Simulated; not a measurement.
# Timings for Cu4Al2: PBE, PBE0 and more

Cu4Al2 has 6 atoms, and is taken here as neutral and with spin multiplicity 3, which need not be its ground state. A run at the PBE0-D4/def2-TZVPD level (278 basis functions) finished in 17 s, on 4 threads of an AMD EPYC 9R45 (Zen 5). Every run below took under a minute.

Neighbour distances: Cu–Cu 2.45 to 2.54 Å, Cu–Al 2.42 to 2.80 Å. Single points, run with an electronic-structure code. Settings: def2-TZVPD (278 functions); unrestricted; no search from other starts. Hardware for each run: 4 threads of an AMD EPYC 9R45 (Zen 5).
- PBE-D4 (started from an earlier run): 7.5 s; energy −7045.86319 hartree
- HF (started from an earlier run): 17 s; energy −7039.53242 hartree
- PBE0-D4: 17 s; energy −7045.84219 hartree

No ratio to PBE-D4 is drawn for PBE0-D4, since the runs differ in settings. ⟨S²⟩ of the unrestricted determinant reaches 2.67, against 2.00 for a pure spin state.

The PBE0-D4 run was launched with `dft run in.yaml --threads 4 --pin off --events-out ev --progress --plain --max-ram 4787MiB`.

Times are wall-clock times, each measured once on a shared host, where other jobs can slow it. The program was a development build of December 2026, and later builds may differ in speed. Results belong to these settings; their convergence is not shown here.
